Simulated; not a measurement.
# What LDA and CCSD(T) cost for C3H9NO

C3H9NO (SMILES CNCOC) has 14 atoms, and is taken here as neutral and with spin multiplicity 1. A run at the CCSD(T)/def2-TZVPP level (281 basis functions) needed 4.0 min, on 4 threads of an Arm Neoverse V2. Every run below took under five minutes.

Neighbour distances: C–O 1.40 to 1.42 Å, C–N 1.42 to 1.45 Å, N–H 1.01 Å, C–H 1.09 to 1.10 Å. Single points, run with an electronic-structure code. Each run used 4 threads of an Arm Neoverse V2.

| Method | Basis | Energy (hartree) | Correlation energy (hartree) | HOMO–LUMO gap (eV) | Dipole (D) | Wall time | Notes |
| --- | --- | --- | --- | --- | --- | --- | --- |
| LDA | def2-TZVPP (281 functions) | −247.66738 | – | 5.48 | – | 1.6 s |  |
| BLYP-D4 | def2-TZVPP (281 functions) | −249.70317 | – | 5.43 | – | 1.9 s |  |
| B97M-V | def2-TZVPP (281 functions) | −249.75381 | – | 6.14 | – | 8.5 s |  |
| r²SCAN-D4 | def2-TZVPP (281 functions) | −249.64364 | – | 6.52 | 1.38 | 4.1 s | also forces |
| HSE06-D4 | def2-TZVPP (281 functions) | −249.48813 | – | 7.02 | – | 2.7 s |  |
| LC-ωPBE | def2-TZVPP (281 functions) | −249.64135 | – | 12.67 | – | 2.3 s |  |
| PBE0-D4 | def2-TZVPP (281 functions) | −249.50250 | – | 7.80 | – | 2.5 s |  |
| B2PLYP | def2-TZVPP (281 functions) | −249.57815 | – | – | – | 4.9 s | 5 frozen orbitals |
| MP2 | def2-QZVPP (555 functions) | −249.28698 | −1.04617 | – | – | 27 s | 5 frozen orbitals |
| RPA@PBE | def2-TZVPP (281 functions) | −249.77248 | −1.59788 | – | – | 5.5 s | 5 frozen orbitals |
| CCSD(T) | def2-TZVPP (281 functions) | −249.29019 | −1.06142 | – | – | 4.0 min | 5 frozen orbitals |

On like hardware and at like settings, B2PLYP/def2-TZVPP took about 3.0 times as long as LDA/def2-TZVPP, RPA@PBE/def2-TZVPP about 3.4 times and CCSD(T)/def2-TZVPP about 150 times. No ratio to LDA/def2-TZVPP is drawn for r²SCAN-D4/def2-TZVPP or MP2/def2-QZVPP, since the runs differ in settings.

The CCSD(T)/def2-TZVPP run was launched with `dft run in.yaml --threads 4 --pin off --events-out ev --progress --plain --max-ram 10444MiB`.

Each time is the wall time of a single run on a shared host, where other jobs can slow it. The times of the program are those of a development build of December 2026. Unless noted, its times include a search for a lower state from other starts. Results belong to these settings; their convergence is not shown here.
